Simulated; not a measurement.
# How long does HSE06 take for Ga2AlSb3?

The system is a crystal of composition Ga2AlSb3. A run at the HSE06 level (6 atoms, 6×6×6 k mesh) took 11 min, on 4 threads of an Arm Neoverse V2.

Cell: 6 atoms, space group I-4m2, edges of 9.715 Å, angles of 154.1°, 154.1° and 36.9°, 29.06 Å³ per atom. Single points with forces, stress and bands on a path, run with an electronic-structure code. Settings: no spin polarisation. Hardware for each run: 4 threads of an Arm Neoverse V2.

| Method | Basis | k mesh | Gap (eV) | Pressure (GPa) | Largest force (eV/Å) | Wall time |
| --- | --- | --- | --- | --- | --- | --- |
| PBE | PAW, 420 eV | 8×8×8 | 0.37 | 1.7 | 0.059 | 22 s |
| r²SCAN | PAW, 500 eV | 8×8×8 | 0.78 | 0.0 | 0.004 | 25 s |
| HSE06 | PAW, 420 eV | 6×6×6 | 1.10 | 0.0 | 0.030 | 11 min |
| PBE0 | PAW, 420 eV | 6×6×6 | 1.63 | −0.1 | 0.021 | 12 min |

No ratio to PBE is drawn for r²SCAN, HSE06 or PBE0, since the runs differ in settings.

Starting cell: 6 atoms, space group I-4m2, edges of 9.821 Å, angles of 154.1°, 154.1° and 36.9°, 30.04 Å³ per atom. Relaxation of cell and atoms, run with an electronic-structure code. Settings: plane waves to 500 eV with PAW; an 8×8×8 k mesh; no spin polarisation. r²SCAN took 93 s on 4 threads of an Arm Neoverse V2. Result: relaxed volume 29.06 Å³/atom, gap 0.78 eV.

The HSE06 run was launched with `dft run input.yaml --threads 4 --pin off --max-ram 6451MiB --backend cpu --events-out ev --progress --plain --runs-dir out`.

Times are wall-clock times, each measured once on a host shared with other jobs, which makes it rough. The program was a development build of December 2026, and later builds may differ in speed. Gaps are read on the k mesh, which can miss the band edges. The results hold for the settings shown, and need not be converged.
